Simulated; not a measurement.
# What PBE and CCSD(T) cost for C3H5N

C3H5N has 9 atoms, and is taken here as neutral and with spin multiplicity 1. A run at the CCSD(T)/def2-TZVPP level (194 basis functions) needed 52 s, on 2 threads of an Arm Neoverse V2. Every run below took under a minute.

Neighbour distances: C–N 1.34 to 1.50 Å, C–C 1.39 to 1.52 Å, N–H 1.03 Å, C–H 1.08 to 1.10 Å. Single points, run with an electronic-structure code. Settings: def2-TZVPP (194 functions). Each run used 2 threads of an Arm Neoverse V2.
- PBE-D4: 1.8 s; energy −171.78052 hartree
- r²SCAN-D4: 3.7 s; energy −171.88958 hartree
- B3LYP-D4: 2.2 s; energy −172.00067 hartree
- PBE0-D4: 2.3 s; energy −171.78324 hartree, HOMO–LUMO gap 3.95 eV
- ωB97M-V: 7.0 s; energy −171.90319 hartree
- CCSD(T) (4 frozen orbitals): 52 s; energy −171.62092 hartree, correlation energy −0.77821 hartree

On like hardware and at like settings, r²SCAN-D4 took about 2.1 times as long as PBE-D4, ωB97M-V about 4.0 times and CCSD(T) about 30 times.

The CCSD(T) run was launched with `dft run in.yaml --threads 2 --pin off --events-out ev --progress --plain --max-ram 4352MiB`.

Each time is the wall time of a single run on a shared host, where other jobs can slow it. The program was a development build of December 2026, and later builds may differ in speed. Unless noted, its times include a search for a lower state from other starts. The results hold for the settings shown, and need not be converged.
